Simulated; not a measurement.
# How long does HSE06 take for LaScP2?

The system is a crystal of composition LaScP2. A run at the HSE06 level (4 atoms, 4×4×4 k mesh) finished in 70 s, on 2 threads of an Intel Xeon Platinum 8559C (Emerald Rapids).

Cell: 4 atoms, space group P4/mmm, edges of 4.081, 4.081 and 5.718 Å, angles of 90°, 23.80 Å³ per atom. Single points with forces, stress and bands on a path, run with an electronic-structure code. Settings: no spin polarisation. Each one ran with 2 threads of an Intel Xeon Platinum 8559C (Emerald Rapids).

| Method | Basis | k mesh | Gap (eV) | Pressure (GPa) | Wall time | Notes |
| --- | --- | --- | --- | --- | --- | --- |
| PBE | PAW, 420 eV | 6×6×4 | none | −0.6 | 2.9 s | also fields on a grid |
| r²SCAN | PAW, 500 eV | 6×6×4 | none | 0.0 | 4.2 s | also fields on a grid |
| HSE06 | PAW, 420 eV | 4×4×4 | none | −0.9 | 70 s |  |

No ratio to PBE is drawn for r²SCAN or HSE06, since the runs differ in settings.

Starting cell: 4 atoms, space group P4/mmm, edges of 4.072, 4.072 and 5.701 Å, angles of 90°, 23.63 Å³ per atom. Relaxation of cell and atoms, computed with an electronic-structure code. Settings: plane waves to 500 eV with PAW; a 6×6×4 k mesh; no spin polarisation. r²SCAN took 11 s on 2 threads of an Intel Xeon Platinum 8559C (Emerald Rapids). Result: relaxed volume 23.80 Å³/atom, no gap.

The HSE06 run was launched with `dft run input.yaml --threads 2 --pin off --max-ram 2211MiB --backend cpu --events-out ev --progress --plain --runs-dir out`.

Times are wall-clock times, each measured once on a host shared with other jobs, which makes it rough. The times of the program are those of a development build of December 2026. Results belong to these settings; their convergence is not shown here.
